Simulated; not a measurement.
# Ga11N10H28 at 3 levels of theory: results, times and hardware

Ga11N10H28 has 49 atoms, and is taken here as neutral and with spin multiplicity 2. A run at the B3LYP-D4/def2-TZVP level (1006 basis functions) needed 38 s, on one NVIDIA H100 GPU and 4 threads of an AMD EPYC 7R13 (Zen 3), building on an earlier run.

Neighbour distances: Ga–N 1.92 to 2.08 Å, Ga–H 1.58 to 1.61 Å, N–H 1.03 to 1.04 Å. Single points, computed with an electronic-structure code. Settings: def2-TZVP (1006 functions); unrestricted; no search from other starts; density fitting. Hardware for each run: one NVIDIA H100 GPU and 4 threads of an AMD EPYC 7R13 (Zen 3).

| Method | Energy (hartree) | Wall time | Notes |
| --- | --- | --- | --- |
| PBE-D4 | −21734.74616 | 20 s | started from an earlier run |
| B3LYP-D4 | −21739.26772 | 38 s | started from an earlier run |
| PBE0-D4 | −21735.21220 | 43 s |  |

No ratio to PBE-D4 is drawn for B3LYP-D4 or PBE0-D4, because of different settings or a start from an earlier run.

The B3LYP-D4 run was launched with `dft run in.yaml --threads 4 --pin off --events-out ev --progress --plain --max-ram 46080MiB --backend cuda --devices 0, --max-vram 37GiB`.

Times are wall-clock times, each measured once on a host shared with other jobs, which makes it rough. Other jobs may have used the GPU too. The times of the program are those of a development build of December 2026. The results hold for the settings shown, and need not be converged.
